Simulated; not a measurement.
# The cost of calculations on C6H9

C6H9 (SMILES Cc1c(C)[c+]1C) has 15 atoms, and is taken here with a charge of +1 and with spin multiplicity 1. A run at the CCSD(T)/def2-SVP level (129 basis functions) took 23 s, on 2 threads of an Intel Xeon at 2.7 GHz. Every run below took under a minute.

Neighbour distances: C–C 1.38 to 1.46 Å, C–H 1.10 to 1.11 Å. Single points, computed with an electronic-structure code. Hardware for each run: 2 threads of an Intel Xeon at 2.7 GHz.

| Method | Basis | Energy (hartree) | Correlation energy (hartree) | Wall time | Notes |
| --- | --- | --- | --- | --- | --- |
| MP2 | def2-TZVPP (312 functions) | −233.20847 | −0.94383 | 13 s | 6 frozen orbitals |
| CCSD(T) | def2-SVP (129 functions) | −232.88279 | −0.87276 | 23 s | 6 frozen orbitals |

No cost ratio is given, since the runs differ in settings.

Another geometry was used too. Neighbour distances: C–C 1.39 to 1.44 Å, C–H 1.09 Å. Single point, computed with an electronic-structure code. Settings: def2-SVP (129 functions); no search from other starts. r²SCAN-D4 took 3.3 s on 2 threads of an Intel Xeon at 2.7 GHz. Result: energy −233.43001 hartree.

The CCSD(T)/def2-SVP run was launched with `dft run input.yaml --threads 2 --pin off --max-ram 4350MiB --events-out events.jsonl --progress --plain --runs-dir runs`.

Each time is the wall time of a single run on a shared host, where other jobs can slow it. The program was a development build of December 2026, and later builds may differ in speed. Unless noted, its times include a search for a lower state from other starts. Results belong to these settings; their convergence is not shown here.
